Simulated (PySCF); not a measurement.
# C4H5NO at 2 levels of theory: results, times and hardware

C4H5NO (SMILES COC=CC#N) has 11 atoms, and is taken here as neutral and with spin multiplicity 1. An NMR calculation at the WP04/pcSseg-1 level (127 basis functions) took 14 s in PySCF, on 1 thread of an Intel Xeon at 2.7 GHz. Every run below took under a minute.

Neighbour distances: C–O 1.32 to 1.41 Å, C–N 1.16 Å, C–C 1.35 to 1.42 Å, C–H 1.09 to 1.10 Å. NMR calculations, run with PySCF 2.14.0 (with in-house routines). Settings: pcSseg-1 (127 functions); density fitting. Each run used 1 thread of an Intel Xeon at 2.7 GHz.
- PBE: 18 s; mean C shielding 75.5 ppm, mean H shielding 26.79 ppm, HOMO–LUMO gap 4.39 eV
- WP04 (continuum solvent, chloroform): 14 s; mean C shielding 64.4 ppm, mean H shielding 27.06 ppm, HOMO–LUMO gap 5.43 eV

No ratio is drawn from the two times, since the runs differ in settings.

Each time is the wall time of a single run on a shared host, where other jobs can slow it. The results hold for the settings shown, and need not be converged.
